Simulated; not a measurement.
# The cost of calculations on Ta4Ge

The system is a crystal of composition Ta4Ge. A run at the r²SCAN level (5 atoms, 10×10×10 k mesh) took 2.0 min, on 1 thread of an AMD EPYC 7R43 (Zen 3).

Cell: 5 atoms, space group I4/m, edges of 5.354 Å, angles of 96.1°, 96.1° and 142°, 17.86 Å³ per atom. Single points with forces and stress, run with an electronic-structure code. Settings: a 10×10×10 k mesh; no spin polarisation. Hardware for each run: 1 thread of an AMD EPYC 7R43 (Zen 3).

| Method | Basis | Gap (eV) | Pressure (GPa) | Largest force (eV/Å) | Wall time | Notes |
| --- | --- | --- | --- | --- | --- | --- |
| PBE | PAW, 420 eV | none | 0.0 | 0.002 | 6.2 min | also bands on a path, DOS, Bader charges, populations and fields on a grid |
| r²SCAN | PAW, 500 eV | none | −3.0 | 0.040 | 2.0 min |  |

No ratio is drawn from the two times, since the runs differ in settings.

The r²SCAN run was launched with `dft run input.yaml --threads 1 --pin off --max-ram 2560MiB --backend cpu --events-out ev --progress --plain --runs-dir out`.

Times are wall-clock times, each measured once on a shared host, where other jobs can slow it. The program was a development build of December 2026, and later builds may differ in speed. The results hold for the settings shown, and need not be converged.
